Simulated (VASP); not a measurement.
# Os2C3: results and run times by method

The system is a crystal of composition Os2C3. A relaxation of cell and atoms at the r²SCAN level (5 atoms, 6×6×4 k mesh) needed 9.4 min in VASP, with 1 MPI rank on an Intel Xeon Platinum 8488C (Sapphire Rapids).

Starting cell: 5 atoms, space group P-3m1, edges of 3.296, 3.296 and 5.128 Å, angles of 90°, 90° and 120°, 9.65 Å³ per atom. Relaxations of cell and atoms, run with VASP 6.6.1. Settings: a 6×6×4 k mesh; no spin polarisation.
- PBE (plane waves to 700 eV with PAW (C, Os_sv_GW)): 4.0 min with 1 MPI rank on an AMD EPYC 9R45 (Zen 5); relaxed volume 10.47 Å³/atom, no gap
- r²SCAN (plane waves to 600 eV with PAW (C, Os)): 9.4 min with 1 MPI rank on an Intel Xeon Platinum 8488C (Sapphire Rapids); relaxed volume 10.49 Å³/atom, no gap

No cost ratio is given, since the runs differ in hardware and settings. The time of r²SCAN includes a first step with PBE, which took 16 s.

Each step of the r²SCAN run was launched with `mpirun -np 1 vasp_std > vasp.out`.

Times are wall-clock times, each measured once on a shared host, where other jobs can slow it. Results belong to these settings; their convergence is not shown here.
